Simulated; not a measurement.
# What PBE and r²SCAN cost for EuAg

The system is a crystal of composition EuAg. A run at the r²SCAN level (2 atoms, 10×10×10 k mesh) took 19 s, on 2 threads of an Arm Neoverse V2.

Cell: 2 atoms, space group Pm-3m, edges of 3.809 Å, angles of 90°, 27.64 Å³ per atom. Single points with forces, stress and populations, computed with an electronic-structure code. Settings: spin-polarised. Each one ran with 2 threads of an Arm Neoverse V2.
- PBE (plane waves to 420 eV with PAW; 6×6×6 mesh): 3.2 s; no gap, pressure 0.0 GPa, net moment 7.45 μB
- r²SCAN (plane waves to 500 eV with PAW; 10×10×10 mesh): 19 s; no gap, pressure −0.7 GPa, net moment 7.36 μB

No ratio is drawn from the two times, since the runs differ in settings.

The r²SCAN run was launched with `dft run input.yaml --threads 2 --pin off --max-ram 2662MiB --backend cpu --events-out ev --progress --plain --runs-dir out`.

Each time is the wall time of a single run on a host shared with other jobs, which makes it rough. The program was a development build of December 2026, and later builds may differ in speed. With spin, its times can include a search for a lower state. The results hold for the settings shown, and need not be converged.
